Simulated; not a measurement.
# C2H4AgAlO: results and run times by method

C2H4AgAlO (SMILES C=[CH][Al]([OH])[Ag]) has 9 atoms, and is taken here as neutral and with spin multiplicity 3, which need not be its ground state. A run at the PBE0/def2-TZVPD level (233 basis functions) took 37 s, on 2 threads of an Arm Neoverse V2. Every run below took under a minute.

Neighbour distances include: Ag–Al 2.45 Å, Al–O 1.71 Å, Al–C 1.95 Å, C–C 1.34 Å. Single point, computed with an electronic-structure code. Settings: def2-TZVPD (233 functions); unrestricted; core potential. PBE0 took 37 s on 2 threads of an Arm Neoverse V2. Result: energy −542.98833 hartree.

Another geometry was used too. Neighbour distances include: Ag–Al 2.52 Å, Al–O 1.65 Å, Al–C 2.03 Å, C–C 1.33 Å. Single point, run with an electronic-structure code. Settings: def2-SVP (111 functions); unrestricted; no search from other starts; core potential. r²SCAN-D4 took 6.6 s on 2 threads of an Arm Neoverse V2. Result: energy −542.91991 hartree.

The PBE0/def2-TZVPD run was launched with `dft run input.yaml --threads 2 --pin off --max-ram 4350MiB --events-out events.jsonl --progress --plain --runs-dir runs`.

Times are wall-clock times, each measured once on a shared host, where other jobs can slow it. The times of the program are those of a development build of December 2026. Unless noted, its times include a search for a lower state from other starts. Results belong to these settings; their convergence is not shown here.
